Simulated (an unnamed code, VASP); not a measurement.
# Ca10O10 at 2 levels of theory: results, times and hardware

The system is a slab of composition Ca10O10. A run at the HSE06 level (20 atoms, 4×4×1 k mesh) needed 10 s in the unnamed code, on one NVIDIA GB200 GPU and 8 threads of an Arm Neoverse V2.

Cell: 20 atoms, edges of 3.371, 3.371 and 34.454 Å, angles of 90°. Single point with forces, populations and analysis of states, computed with the unnamed code. Settings: plane waves to 420 eV with PAW; a 4×4×1 k mesh; no spin polarisation. HSE06 took 10 s on one NVIDIA GB200 GPU and 8 threads of an Arm Neoverse V2. Result: gap 4.05 eV, largest force 0.130 eV/Å.

The cell is the same as above. Single point with forces and stress, run with VASP 6.6.1. Settings: plane waves to 520 eV with PAW (Ca_sv, O); a 6×6×1 k mesh; no spin polarisation; PBEsol with 1 MPI rank on an AMD EPYC (Zen 5). Result: gap 3.08 eV, largest force 0.040 eV/Å.

The HSE06 run was launched with `dft run in.yaml --threads 8 --pin off --max-ram 118750MiB --runs-dir r --events-out ev --progress --plain --backend cuda --devices 0, --max-vram 170GiB`.

Each time is the wall time of a single run on a shared host, where other jobs can slow it. Other jobs may have used the GPU too. The times of the unnamed code are those of a development build of December 2026. Gaps lie between the cell's highest filled and lowest empty level on the k mesh. Results belong to these settings; their convergence is not shown here.
